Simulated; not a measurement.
# What PBE and PBE0 cost for C26H16F6O8S4

C26H16F6O8S4 (SMILES FC(F)(F)c1sc(-c2sc(-c3sc(-c4sc(C(F)(F)F)c5c4OCCO5)c4c3OCCO4)c3c2OCCO3)c2c1OCCO2) has 60 atoms, and is taken here as neutral and with spin multiplicity 3, which need not be its ground state. A run at the PBE0-D4/def2-SVP level (712 basis functions) finished in 27 s, on one NVIDIA H100 GPU and 4 threads of an AMD EPYC 7R13 (Zen 3). Every run below took under a minute.

Neighbour distances include: C–S 1.73 to 1.75 Å, C–F 1.35 Å, C–O 1.35 to 1.43 Å, C–C 1.38 to 1.52 Å. Single points, computed with an electronic-structure code. Settings: def2-SVP (712 functions); unrestricted; no search from other starts; density fitting. Each one ran with one NVIDIA H100 GPU and 4 threads of an AMD EPYC 7R13 (Zen 3).

| Method | Energy (hartree) | Wall time | Notes |
| --- | --- | --- | --- |
| PBE-D4 | −3788.79839 | 11 s | started from an earlier run |
| PBE0-D4 | −3788.94385 | 27 s |  |

No ratio is drawn from the two times, since the runs differ in settings.

The PBE0-D4 run was launched with `dft run in.yaml --threads 4 --pin off --events-out ev --progress --plain --max-ram 41984MiB --backend cuda --devices 0, --max-vram 37GiB`.

Each time is the wall time of a single run on a shared host, where other jobs can slow it. Other jobs may have used the GPU too. The times of the program are those of a development build of December 2026. The results hold for the settings shown, and need not be converged.
